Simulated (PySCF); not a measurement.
# C2H5NO2Si2: results and run times by method

C2H5NO2Si2 (SMILES N#C[SiH]1CO[SiH2]O1) has 12 atoms, and is taken here as neutral and with spin multiplicity 1. An NMR calculation at the B97-2/pcSseg-1 level (158 basis functions) took 14 s in PySCF, on 1 thread of an Arm Neoverse V2. Every run below took under a minute.

Neighbour distances include: Si–O 1.66 to 1.68 Å, Si–C 1.86 to 1.91 Å, C–O 1.42 Å, C–N 1.16 Å. NMR calculations, computed with PySCF 2.14.0 (with in-house routines). Settings: pcSseg-1 (158 functions); density fitting. Each one ran with 1 thread of an Arm Neoverse V2.
- OPBE: 21 s; mean C shielding 99.2 ppm, mean H shielding 26.47 ppm, HOMO–LUMO gap 5.08 eV
- PBE: 20 s; mean C shielding 91.4 ppm, mean H shielding 26.38 ppm, HOMO–LUMO gap 4.93 eV
- B97-2: 14 s; mean C shielding 95.8 ppm, mean H shielding 26.84 ppm, HOMO–LUMO gap 7.12 eV
- BHandHLYP: 14 s; mean C shielding 94.0 ppm, mean H shielding 27.08 ppm, HOMO–LUMO gap 9.88 eV
- ωB97X-D: 19 s; mean C shielding 95.0 ppm, mean H shielding 26.87 ppm, HOMO–LUMO gap 11.09 eV

On like hardware and at like settings, ωB97X-D took about as long as PBE.

Times are wall-clock times, each measured once on a host shared with other jobs, which makes it rough. Results belong to these settings; their convergence is not shown here.
